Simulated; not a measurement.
# What LDA and CCSD(T) cost for GaGeNH5Cl

GaGeNH5Cl (SMILES [NH2][GeH2][GaH][Cl]) has 9 atoms, and is taken here as neutral and with spin multiplicity 1. A run at the CCSD(T)/def2-TZVPP level (239 basis functions) finished in 3.5 min, on 4 threads of an Arm Neoverse V2. Every run below took under five minutes.

Neighbour distances include: Ga–Ge 2.44 Å, Ga–Cl 2.16 Å, Ge–N 1.85 Å, Ge–H 1.54 to 1.55 Å. Single points, run with an electronic-structure code. Each run used 4 threads of an Arm Neoverse V2.

| Method | Basis | Energy (hartree) | Correlation energy (hartree) | HOMO–LUMO gap (eV) | Dipole (D) | Wall time | Notes |
| --- | --- | --- | --- | --- | --- | --- | --- |
| LDA | def2-TZVPP (239 functions) | −4511.76616 | – | 3.18 | – | 1.1 s |  |
| BLYP-D4 | def2-TZVPP (239 functions) | −4520.03444 | – | 3.28 | – | 1.9 s |  |
| B97M-V | def2-TZVPP (239 functions) | −4519.04080 | – | 3.77 | – | 9.0 s |  |
| r²SCAN-D4 | def2-TZVPP (239 functions) | −4519.84475 | – | 3.80 | 2.87 | 5.5 s | also forces |
| HSE06-D4 | def2-TZVPP (239 functions) | −4519.18716 | – | 4.63 | – | 4.3 s |  |
| PBE0-D4 | def2-TZVPP (239 functions) | −4519.19838 | – | 5.40 | – | 3.8 s |  |
| r²SCAN0-D4 | def2-TZVPP (239 functions) | −4519.78989 | – | 5.69 | – | 6.5 s |  |
| PBE-QIDH | def2-TZVPP (239 functions) | −4518.43842 | – | – | – | 6.5 s | 24 frozen orbitals |
| MP2 | def2-QZVPP (455 functions) | −4517.11999 | −1.43464 | – | – | 24 s | 24 frozen orbitals |
| RPA@PBE | def2-TZVPP (239 functions) | −4516.92887 | −1.42242 | – | – | 4.7 s | 24 frozen orbitals |
| CCSD(T) | def2-TZVPP (239 functions) | −4516.54353 | −0.95589 | – | – | 3.5 min | 24 frozen orbitals |

At the same numerical settings on the same kind of machine, PBE-QIDH/def2-TZVPP took about 5.7 times as long as LDA/def2-TZVPP, RPA@PBE/def2-TZVPP about 4.1 times and CCSD(T)/def2-TZVPP about 180 times. No ratio to LDA/def2-TZVPP is drawn for r²SCAN-D4/def2-TZVPP or MP2/def2-QZVPP, since the runs differ in settings.

The CCSD(T)/def2-TZVPP run was launched with `dft run in.yaml --threads 4 --pin off --events-out ev --progress --plain --max-ram 10444MiB`.

Each time is the wall time of a single run on a host shared with other jobs, which makes it rough. The times of the program are those of a development build of December 2026. Unless noted, its times include a search for a lower state from other starts. The results hold for the settings shown, and need not be converged.
